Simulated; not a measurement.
# What PBE and B3LYP cost for Ru3Al2

Ru3Al2 has 5 atoms, and is taken here as neutral and with spin multiplicity 1. A run at the B3LYP-D4/def2-TZVP level (194 basis functions) finished in 18 s, on 4 threads of an Arm Neoverse V1, building on an earlier run. Every run below took under a minute.

Neighbour distances: Ru–Ru 2.19 to 2.95 Å, Ru–Al 2.37 to 2.51 Å. Single points, run with an electronic-structure code. Settings: def2-TZVP (194 functions); no search from other starts; core potential; started from an earlier run. Each one ran with 4 threads of an Arm Neoverse V1.
- PBE-D4 (also forces): 6.0 s; energy −769.44524 hartree, dipole 0.73 D
- r²SCAN-D4: 11 s; energy −769.63465 hartree, HOMO–LUMO gap 0.11 eV
- B3LYP-D4: 18 s; energy −769.68129 hartree, HOMO–LUMO gap 1.41 eV
- PBE0-D4: 18 s; energy −769.26072 hartree, HOMO–LUMO gap 1.78 eV
- r²SCANh-D4: 15 s; energy −769.53235 hartree, HOMO–LUMO gap 0.83 eV

No ratio to PBE-D4 is drawn for the higher levels, since the runs differ in settings.

The B3LYP-D4 run was launched with `dft run in.yaml --threads 4 --pin off --events-out ev --progress --plain --max-ram 4787MiB`.

Times are wall-clock times, each measured once on a shared host, where other jobs can slow it. The times of the program are those of a development build of December 2026. Results belong to these settings; their convergence is not shown here.
